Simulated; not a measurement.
# What PBE and PBE0 cost for C12H20Ge

C12H20Ge has 33 atoms, and is taken here as neutral and with spin multiplicity 3, which need not be its ground state. A run at the PBE0-D4/def2-SVP level (300 basis functions) needed 29 s, on 4 threads of an Arm Neoverse V2.

Neighbour distances: Ge–C 1.98 Å, C–C 1.34 to 1.49 Å, C–H 1.09 to 1.11 Å. Single points, computed with an electronic-structure code. Settings: def2-SVP (300 functions); unrestricted; no search from other starts. Each one ran with 4 threads of an Arm Neoverse V2.

| Method | Energy (hartree) | Wall time | Notes |
| --- | --- | --- | --- |
| PBE-D4 | −2544.55653 | 14 s | started from an earlier run |
| r²SCAN-D4 | −2545.20495 | 28 s | started from an earlier run |
| PBE0-D4 | −2544.68956 | 29 s |  |

No ratio to PBE-D4 is drawn for r²SCAN-D4 or PBE0-D4, because of different settings or a start from an earlier run.

The PBE0-D4 run was launched with `dft run in.yaml --threads 4 --pin off --events-out ev --progress --plain --max-ram 6963MiB`.

Each time is the wall time of a single run on a shared host, where other jobs can slow it. The program was a development build of December 2026, and later builds may differ in speed. Results belong to these settings; their convergence is not shown here.
